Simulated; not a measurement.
GaN at 3 levels of theory: results, times and hardware

The system is a periodic cell of composition GaN. A run at the HSE06 level (64 atoms, 1×1×1 shifted k mesh) took 5.9 min, on 7 threads of an Arm Neoverse V2. Every run below took under ten minutes.

Cell: 64 atoms, space group P1, edges of 8.996 Å, angles of 90°, 11.38 Å³ per atom. Single points with forces, populations and analysis of states, run with an electronic-structure code. Settings: a 1×1×1 shifted k mesh; no spin polarisation; symmetry off. Each one ran with 7 threads of an Arm Neoverse V2.

Method  Basis        Gap (eV)  Largest force (eV/Å)  Wall time  Notes
PBEsol  PAW, 420 eV  2.76      4.645                 27 s       also stress
r²SCAN  PAW, 500 eV  3.22      4.773                 49 s
HSE06   PAW, 420 eV  4.07      4.861                 5.9 min

No ratio to PBEsol is drawn for r²SCAN or HSE06, since the runs differ in settings. The gap is 1.31 eV wider with HSE06 than with PBEsol. The forces show that the atoms are well away from equilibrium.

Each time is the wall time of a single run on a shared host, where other jobs can slow it. The times of the program are those of a development build of December 2026. Gaps are read on the k mesh, which can miss the band edges. The 1×1×1 mesh is coarse, and a denser one would cost more. Results belong to these settings; their convergence is not shown here.
